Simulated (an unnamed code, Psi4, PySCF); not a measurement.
# How long does CCSD(T) take for CH3BCl2?

CH3BCl2 (SMILES CB(Cl)Cl) has 7 atoms, and is taken here as neutral and with spin multiplicity 1. A run at the CCSD(T)/def2-TZVPP level (188 basis functions) needed 28 s in the unnamed code, on 4 threads of an Arm Neoverse V1.

Neighbour distances: B–Cl 1.75 Å, B–C 1.55 Å, C–H 1.09 to 1.10 Å. Single points, run with the unnamed code. Each run used 4 threads of an Arm Neoverse V1.

| Method | Basis | Energy (hartree) | Correlation energy (hartree) | HOMO–LUMO gap (eV) | Dipole (D) | Wall time | Notes |
| --- | --- | --- | --- | --- | --- | --- | --- |
| LDA | def2-TZVPP (188 functions) | −981.67095 | – | 5.22 | – | 0.70 s |  |
| BLYP-D4 | def2-TZVPP (188 functions) | −985.27400 | – | 5.35 | – | 1.1 s |  |
| B97M-V | def2-TZVPP (188 functions) | −985.08494 | – | 6.22 | – | 5.5 s |  |
| r²SCAN-D4 | def2-TZVPP (188 functions) | −985.20673 | – | 6.01 | 1.45 | 2.9 s | also forces |
| HSE06-D4 | def2-TZVPP (188 functions) | −984.90464 | – | 6.94 | – | 1.8 s |  |
| LC-ωPBE | def2-TZVPP (188 functions) | −985.00952 | – | 12.87 | – | 1.5 s |  |
| PBE0-D4 | def2-TZVPP (188 functions) | −984.92471 | – | 7.73 | – | 1.6 s |  |
| PBE-QIDH | def2-TZVPP (188 functions) | −984.74514 | – | – | – | 2.7 s | 12 frozen orbitals |
| MP2 | def2-QZVPP (344 functions) | −984.18024 | −0.70879 | – | – | 11 s | 12 frozen orbitals |
| RPA@PBE | def2-TZVPP (188 functions) | −984.48882 | −1.08792 | – | – | 2.4 s | 12 frozen orbitals |
| CCSD(T) | def2-TZVPP (188 functions) | −984.17300 | −0.72963 | – | – | 28 s | 12 frozen orbitals |

On like hardware and at like settings, PBE-QIDH/def2-TZVPP took about 2.5 times as long as BLYP-D4/def2-TZVPP, RPA@PBE/def2-TZVPP about 2.2 times and CCSD(T)/def2-TZVPP about 25 times. No ratio to BLYP-D4/def2-TZVPP is drawn for r²SCAN-D4/def2-TZVPP or MP2/def2-QZVPP, since the runs differ in settings.

Neighbour distances: B–Cl 1.75 Å, B–C 1.55 Å, C–H 1.09 to 1.10 Å. NMR calculations, run with PySCF 2.14.0 (with in-house routines). Settings: pcSseg-2 (200 functions); density fitting. Each one ran with 1 thread of an Arm Neoverse N1.

| Method | Mean C shielding (ppm) | Mean H shielding (ppm) | HOMO–LUMO gap (eV) |
| --- | --- | --- | --- |
| KT3 | 167.7 | 30.41 | 5.55 |
| B97-2 | 170.0 | 30.42 | 7.47 |

Neighbour distances: B–Cl 1.75 Å, B–C 1.55 Å, C–H 1.09 to 1.10 Å. Single points, computed with Psi4 1.11. Settings: density fitting. Hardware for each run: 2 threads of an Intel Xeon at 2.5 GHz (Skylake/Cascade Lake).

| Method | Basis | Energy (hartree) | Correlation energy (hartree) | HOMO–LUMO gap (eV) | Dipole (D) | Notes |
| --- | --- | --- | --- | --- | --- | --- |
| PBE-D4 | def2-TZVPP (188 functions) | −984.83700 | – | 5.33 | 1.35 |  |
| B3LYP-D4 | def2-TZVPP (188 functions) | −985.35175 | – | 7.25 | 1.39 |  |
| MP2 | def2-QZVPP (344 functions) | −984.17982 | −0.70850 | – | – | 12 frozen orbitals; density fitting for correlation |
| CCSD(T) | def2-TZVPP (188 functions) | −984.17387 | −0.73061 | – | – | 12 frozen orbitals; density fitting for correlation |

No ratio to PBE-D4/def2-TZVPP is drawn for B3LYP-D4/def2-TZVPP, MP2/def2-QZVPP or CCSD(T)/def2-TZVPP, since the runs differ in settings.

The CCSD(T)/def2-TZVPP (unnamed code) run was launched with `dft run in.yaml --threads 4 --pin off --events-out ev --progress --plain --max-ram 10444MiB`.

Times are wall-clock times, each measured once on a shared host, where other jobs can slow it. The unnamed code was a development build of December 2026, and later builds may differ in speed. Unless noted, its times include a search for a lower state from other starts. The results hold for the settings shown, and need not be converged.
